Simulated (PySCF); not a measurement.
# How long does PBE0 take for C5H8F2Si?

C5H8F2Si (SMILES FC(F)[SiH]1CC=CC1) has 16 atoms, and is taken here as neutral and with spin multiplicity 1. An NMR calculation at the PBE0/pcSseg-1 level (183 basis functions) took 24 s in PySCF, on 1 thread of an Arm Neoverse V1. Every run below took under a minute.

Neighbour distances include: Si–C 1.91 to 1.94 Å, C–F 1.36 Å, C–C 1.32 to 1.50 Å, Si–H 1.46 Å. NMR calculations, run with PySCF 2.14.0 (with in-house routines). Settings: density fitting. Hardware for each run: 1 thread of an Arm Neoverse V1.
- PW91 (6-31G, 92 functions): 18 s; mean C shielding 113.0 ppm, mean H shielding 29.00 ppm, HOMO–LUMO gap 5.78 eV
- PBE0 (pcSseg-1, 183 functions): 24 s; mean C shielding 98.8 ppm, mean H shielding 27.89 ppm, HOMO–LUMO gap 7.80 eV

No cost ratio is given, since the runs differ in settings.

Each time is the wall time of a single run on a shared host, where other jobs can slow it. The results hold for the settings shown, and need not be converged.
